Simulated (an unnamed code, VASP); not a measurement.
# The cost of calculations on Ga5Sb5

The system is a slab of composition Ga5Sb5. A run at the HSE06 level (10 atoms, 4×4×1 k mesh) needed 11 min in the unnamed code, on 4 threads of an Intel Xeon at 2.3 GHz.

Cell: 10 atoms, edges of 6.110, 4.320 and 25.163 Å, angles of 90°. Single point, run with the unnamed code. Settings: plane waves to 420 eV with PAW (an earlier set); a 4×4×1 k mesh; no spin polarisation. HSE06 took 11 min on 4 threads of an Intel Xeon at 2.3 GHz. Result: gap 1.00 eV.

Another structure of this composition: 10 atoms, edges of 6.110, 4.320 and 24.641 Å, angles of 90°. Single point with forces and stress, computed with VASP 6.6.1. Settings: plane waves to 520 eV with PAW (Ga_d, Sb); a 6×8×1 k mesh; no spin polarisation; PBEsol. Result: gap 0.42 eV, largest force 0.041 eV/Å.

The HSE06 run was launched with `dft run input.yaml --threads 4 --pin off --max-ram 7168MiB --backend cpu --events-out ev --progress --plain --runs-dir out`.

Each time is the wall time of a single run on a host shared with other jobs, which makes it rough. The times of the unnamed code are those of a development build of December 2026. Gaps lie between the cell's highest filled and lowest empty level on the k mesh. The results hold for the settings shown, and need not be converged.
